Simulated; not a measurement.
# Timings for C4H8F2Se: r²SCAN, CCSD(T) and more

C4H8F2Se (SMILES CC[Se]CC(F)F) has 15 atoms, and is taken here as neutral and with spin multiplicity 1. A run at the CCSD(T)/def2-SVP level (156 basis functions) needed 34 s, on 4 threads of an Intel Xeon Platinum 8375C (Ice Lake).

Neighbour distances: C–Se 1.95 to 1.97 Å, C–F 1.36 Å, C–C 1.51 to 1.52 Å, C–H 1.10 Å. Single points, computed with an electronic-structure code. Hardware for each run: 4 threads of an Intel Xeon Platinum 8375C (Ice Lake).

| Method | Basis | Energy (hartree) | Correlation energy (hartree) | Wall time | Notes |
| --- | --- | --- | --- | --- | --- |
| MP2 | def2-TZVPP (346 functions) | −2756.46009 | −1.46203 | 7.2 s | 15 frozen orbitals |
| CCSD(T) | def2-SVP (156 functions) | −2755.53107 | −1.25525 | 34 s | 15 frozen orbitals |

No ratio is drawn from the two times, since the runs differ in settings.

Another geometry was used too. Neighbour distances: C–Se 1.97 to 1.98 Å, C–F 1.35 to 1.36 Å, C–C 1.51 Å, C–H 1.09 to 1.10 Å. Single point, run with an electronic-structure code. Settings: def2-SVP (156 functions); no search from other starts. r²SCAN-D4 took 1.4 s on 4 threads of an Intel Xeon Platinum 8375C (Ice Lake). Result: energy −2757.72889 hartree.

The CCSD(T)/def2-SVP run was launched with `dft run input.yaml --threads 4 --pin off --max-ram 7830MiB --events-out events.jsonl --progress --plain --runs-dir runs`.

Each time is the wall time of a single run on a shared host, where other jobs can slow it. The program was a development build of December 2026, and later builds may differ in speed. Unless noted, its times include a search for a lower state from other starts. Results belong to these settings; their convergence is not shown here.
